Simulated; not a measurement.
# How long does HSE06 take for B4Sb3N?

The system is a crystal of composition B4Sb3N. A run at the HSE06 level (8 atoms, 4×4×4 k mesh) needed 11 min, on 4 threads of an Intel Xeon at 2.5 GHz (Skylake/Cascade Lake).

Cell: 8 atoms, space group Cm, edges of 5.923, 5.923 and 6.051 Å, angles of 99.3°, 99.3° and 34.8°, 14.92 Å³ per atom. Single points with forces, stress and bands on a path, run with an electronic-structure code. Settings: no spin polarisation. Hardware for each run: 4 threads of an Intel Xeon at 2.5 GHz (Skylake/Cascade Lake).
- PBE (plane waves to 420 eV with PAW; 8×8×4 mesh): 26 s; no gap, pressure 1.3 GPa, largest force 0.176 eV/Å
- r²SCAN (plane waves to 500 eV with PAW; 8×8×4 mesh): 41 s; no gap, pressure 0.0 GPa, largest force 0.003 eV/Å
- HSE06 (plane waves to 420 eV with PAW; 4×4×4 mesh): 11 min; no gap, pressure −2.1 GPa, largest force 0.117 eV/Å

No ratio to PBE is drawn for r²SCAN or HSE06, since the runs differ in settings.

Starting cell: 8 atoms, space group Cm, edges of 5.945, 5.945 and 6.070 Å, angles of 99.4°, 99.4° and 34.8°, 15.07 Å³ per atom. Relaxation of cell and atoms, run with an electronic-structure code. Further output: fields on a grid. Settings: plane waves to 500 eV with PAW; an 8×8×4 k mesh; no spin polarisation. r²SCAN took 3.0 min on 4 threads of an Intel Xeon at 2.5 GHz (Skylake/Cascade Lake). Result: relaxed volume 14.92 Å³/atom, no gap.

The HSE06 run was launched with `dft run input.yaml --threads 4 --pin off --max-ram 6451MiB --backend cpu --events-out ev --progress --plain --runs-dir out`.

Times are wall-clock times, each measured once on a host shared with other jobs, which makes it rough. The times of the program are those of a development build of December 2026. The 4×4×4 mesh is coarse, and a denser one would cost more. Results belong to these settings; their convergence is not shown here.
